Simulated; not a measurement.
# How long does r²SCAN take for CH3FSi2?

CH3FSi2 (SMILES C[Si](F)=[Si]) has 7 atoms, and is taken here as neutral and with spin multiplicity 3, which need not be its ground state. A run at the r²SCAN-D4/def2-SVP level (79 basis functions) finished in 3.3 s, on 2 threads of an Arm Neoverse V1. Every run below took under ten seconds.

Neighbour distances: Si–Si 2.20 Å, Si–F 1.67 Å, Si–C 1.92 Å, C–H 1.09 Å. Single points, computed with an electronic-structure code. Settings: unrestricted. Hardware for each run: 2 threads of an Arm Neoverse V1.

| Method | Basis | Energy (hartree) | Wall time | Notes |
| --- | --- | --- | --- | --- |
| r²SCAN-D4 | def2-SVP (79 functions) | −718.28732 | 3.3 s | no search from other starts |
| HF | STO-3G (31 functions) | −708.28309 | 0.28 s |  |

No cost ratio is given, since the runs differ in settings.

The r²SCAN-D4/def2-SVP run was launched with `dft run input.yaml --threads 2 --pin off --max-ram 4350MiB --events-out events.jsonl --progress --plain --runs-dir runs`.

Each time is the wall time of a single run on a host shared with other jobs, which makes it rough. The times of the program are those of a development build of December 2026. Unless noted, its times include a search for a lower state from other starts. Results belong to these settings; their convergence is not shown here.
